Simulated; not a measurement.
# The cost of calculations on Si127C128

The system is a supercell of composition Si127C128 with a charge of +1 per cell. A run at the HSE06 level (255 atoms, 1×1×1 shifted k mesh) took 6.5 min, on one NVIDIA GB200 GPU and 8 threads of an Arm Neoverse V2.

Cell: 255 atoms, edges of 12.312, 10.663 and 20.152 Å, angles of 90°, 10.37 Å³ per atom. Single point with forces, populations and analysis of states, run with an electronic-structure code. Settings: plane waves to 420 eV with PAW; a 1×1×1 shifted k mesh; spin-polarised; symmetry off. HSE06 took 6.5 min on one NVIDIA GB200 GPU and 8 threads of an Arm Neoverse V2. Result: largest force 0.401 eV/Å.

At one k point in this cell, the results of HSE06 may be off.

Starting cell: 255 atoms, edges of 12.312, 10.663 and 20.152 Å, angles of 90°, 10.37 Å³ per atom. Its atoms' positions may differ from those above. Relaxation of the atoms, run with an electronic-structure code. Further output: populations. Settings: plane waves to 420 eV with PAW; a 1×1×1 shifted k mesh; spin-polarised; symmetry off. PBEsol took 23 s on one NVIDIA GB200 GPU and 8 threads of an Arm Neoverse V2. Result: gap 0.13 eV, net moment 1.00 μB.

The HSE06 run was launched with `dft run in.yaml --threads 8 --pin off --max-ram 118750MiB --runs-dir r --events-out ev --progress --plain --backend cuda --devices 0, --max-vram 170GiB`.

Each time is the wall time of a single run on a shared host, where other jobs can slow it. Other jobs may have used the GPU too. The times of the program are those of a development build of December 2026. With spin, its times can include a search for a lower state. Gaps lie between the cell's highest filled and lowest empty level on the k mesh. Some runs may not have reached the lowest state. Results belong to these settings; their convergence is not shown here.
